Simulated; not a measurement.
# Cd11ZnTe12 at 2 levels of theory: results, times and hardware

The system is an interface cell of composition Cd11ZnTe12. A run at the HSE06 level (24 atoms, 4×4×1 k mesh) finished in 37 s, on one NVIDIA GB300 GPU and 8 threads of an Arm Neoverse V2.

Cell: 24 atoms, edges of 4.289, 4.289 and 47.037 Å, angles of 90°, 90° and 120°. Single point with forces, populations and analysis of states, computed with an electronic-structure code. Settings: plane waves to 420 eV with PAW; a 4×4×1 k mesh; no spin polarisation. HSE06 took 37 s on one NVIDIA GB300 GPU and 8 threads of an Arm Neoverse V2. Result: gap 1.31 eV, largest force 0.053 eV/Å.

Another structure of this composition, at the start: 24 atoms, edges of 4.289, 4.289 and 46.731 Å, angles of 90°, 90° and 120°. Relaxation of the atoms and part of the cell, run with an electronic-structure code. Further output: populations. Settings: plane waves to 420 eV with PAW; a 6×6×1 k mesh; no spin polarisation. PBEsol took 9.0 s on one NVIDIA GB300 GPU and 8 threads of an Arm Neoverse V2. Result: gap 0.35 eV.

The HSE06 run was launched with `dft run in.yaml --threads 8 --pin off --max-ram 118750MiB --runs-dir r --events-out ev --progress --plain --backend cuda --devices 0,`.

Times are wall-clock times, each measured once on a shared host, where other jobs can slow it. Other jobs may have used the GPU too. The program was a development build of December 2026, and later builds may differ in speed. Gaps lie between the cell's highest filled and lowest empty level on the k mesh. The results hold for the settings shown, and need not be converged.
